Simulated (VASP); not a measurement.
# The cost of calculations on Ta2Bi2O

The system is a crystal of composition Ta2Bi2O. A run at the r²SCAN level (5 atoms, 12×12×4 k mesh) finished in 22 min in VASP, with 1 MPI rank on an AMD EPYC (Zen 5).

Cell: 5 atoms, space group P-3m1, edges of 3.436, 3.436 and 10.943 Å, angles of 90°, 90° and 120°, 22.38 Å³ per atom. Single points with forces and stress, run with VASP 6.6.1. Settings: a 12×12×4 k mesh; no spin polarisation.

| Method | Basis | Gap (eV) | Pressure (GPa) | Largest force (eV/Å) | Wall time | Hardware |
| --- | --- | --- | --- | --- | --- | --- |
| PBE | PAW (Bi_d, O, Ta_pv), 520 eV | none | 0.2 | 0.034 | 3.1 min | 1 MPI rank, Intel Xeon Platinum 8488C (Sapphire Rapids) |
| r²SCAN | PAW (Bi_d, O, Ta_pv), 660 eV | none | −1.9 | 0.196 | 22 min | 1 MPI rank, AMD EPYC (Zen 5) |

No cost ratio is given, since the runs differ in hardware and settings. The time of r²SCAN includes a first step with PBE, which took 4.9 min.

Each step of the r²SCAN run was launched with `mpirun -np 1 vasp_std > vasp.out`.

Each time is the wall time of a single run on a host shared with other jobs, which makes it rough. The results hold for the settings shown, and need not be converged.
